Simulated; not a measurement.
Timings for Sn5: PBE, MP2 and more

Sn5 has 5 atoms, and is taken here with a charge of −1 and with spin multiplicity 4, which need not be its ground state. A run at the MP2/def2-TZVPD level (280 basis functions) finished in 75 s, on 4 threads of an Intel Xeon at 2.5 GHz, building on an earlier run.

Neighbour distances: Sn–Sn 2.99 to 3.02 Å. Single points, run with an electronic-structure code. Settings: unrestricted; no search from other starts. Each run used 4 threads of an Intel Xeon at 2.5 GHz.

Method     Basis                       Energy (hartree)  Correlation energy (hartree)  Wall time  Notes
PBE-D4     def2-TZVPD (280 functions)  −1071.76231       –                             14 s       core potential; started from an earlier run
r²SCAN-D4  def2-TZVPD (280 functions)  −1072.15176       –                             31 s       core potential; started from an earlier run
HF         STO-3G (135 functions)      −29816.40902      –                             23 s
BHLYP-D4   def2-TZVPD (280 functions)  −1071.39495       –                             40 s       core potential; started from an earlier run
PBE0-D4    def2-TZVPD (280 functions)  −1071.78674       –                             39 s       core potential; started from an earlier run
MP2        def2-TZVPD (280 functions)  −1068.53289       −1.59600                      75 s       20 frozen orbitals; core potential; started from an earlier run

No ratio to PBE-D4/def2-TZVPD is drawn for the higher levels, because of a start from an earlier run. The highest filled level lies above zero in at least one run, where the extra charge is then held only by the finite basis.

The MP2/def2-TZVPD run was launched with:
    dft run in.yaml --threads 4 --pin off --events-out ev --progress --plain --max-ram 4787MiB

Times are wall-clock times, each measured once on a host shared with other jobs, which makes it rough. The times of the program are those of a development build of December 2026. Results belong to these settings; their convergence is not shown here.
